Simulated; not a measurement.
# Ni2O2 at 8 levels of theory: results, times and hardware

Ni2O2 has 4 atoms, and is taken here as neutral and with spin multiplicity 3, which need not be its ground state. A run at the RPA@PBE/def2-TZVP level (152 basis functions) finished in 7.0 s, on 4 threads of an Arm Neoverse V2, building on an earlier run. Every run below took under a minute.

Neighbour distances: Ni–Ni 2.24 Å, Ni–O 1.63 to 1.73 Å. Single points, computed with an electronic-structure code. Settings: unrestricted; no search from other starts. Each run used 4 threads of an Arm Neoverse V2.

| Method | Basis | Energy (hartree) | Correlation energy (hartree) | Wall time | Notes |
| --- | --- | --- | --- | --- | --- |
| PBE-D4 | def2-TZVP (152 functions) | −3166.54990 | – | 8.0 s | started from an earlier run |
| revPBE-D4 | def2-TZVP (152 functions) | −3166.93584 | – | 7.5 s | started from an earlier run |
| r²SCAN-D4 | def2-TZVP (152 functions) | −3167.04199 | – | 22 s | started from an earlier run |
| HF | 6-31G (72 functions) | −3162.78855 | – | 3.0 s |  |
| B3LYP-D4 | def2-TZVP (152 functions) | −3167.19462 | – | 14 s | started from an earlier run |
| HSE06-D4 | def2-TZVP (152 functions) | −3166.43999 | – | 11 s | started from an earlier run |
| PBE0-D4 | def2-TZVP (152 functions) | −3166.45459 | – | 11 s | started from an earlier run |
| RPA@PBE | def2-TZVP (152 functions) | −3165.53486 | −2.65885 | 7.0 s | 12 frozen orbitals; started from an earlier run |

No ratio to PBE-D4/def2-TZVP is drawn for the higher levels, because of a start from an earlier run. ⟨S²⟩ of the unrestricted determinant reaches 3.83, against 2.00 for a pure spin state.

The RPA@PBE/def2-TZVP run was launched with `dft run in.yaml --threads 4 --pin off --events-out ev --progress --plain --max-ram 3916MiB`.

Times are wall-clock times, each measured once on a shared host, where other jobs can slow it. The times of the program are those of a development build of December 2026. Results belong to these settings; their convergence is not shown here.
